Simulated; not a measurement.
# How long does r²SCAN take for LiAlSi3H8?

LiAlSi3H8 has 13 atoms, and is taken here as neutral and with spin multiplicity 1. A run at the r²SCAN-D4/def2-SVP level (121 basis functions) took 3.9 s, on 2 threads of an Intel Xeon at 2.7 GHz.

Neighbour distances include: Si–Si 2.27 to 2.34 Å, Al–Si 2.43 Å, Li–Al 2.68 Å, Si–H 1.47 to 1.53 Å. Single points, computed with an electronic-structure code. Hardware for each run: 2 threads of an Intel Xeon at 2.7 GHz.

| Method | Basis | Energy (hartree) | Wall time | Notes |
| --- | --- | --- | --- | --- |
| r²SCAN-D4 | def2-SVP (121 functions) | −1122.62427 | 3.9 s | no search from other starts |
| HF | STO-3G (49 functions) | −1107.63876 | 0.33 s |  |

No ratio is drawn from the two times, since the runs differ in settings.

The r²SCAN-D4/def2-SVP run was launched with `dft run input.yaml --threads 2 --pin off --max-ram 4350MiB --events-out events.jsonl --progress --plain --runs-dir runs`.

Each time is the wall time of a single run on a shared host, where other jobs can slow it. The times of the program are those of a development build of December 2026. Unless noted, its times include a search for a lower state from other starts. Results belong to these settings; their convergence is not shown here.
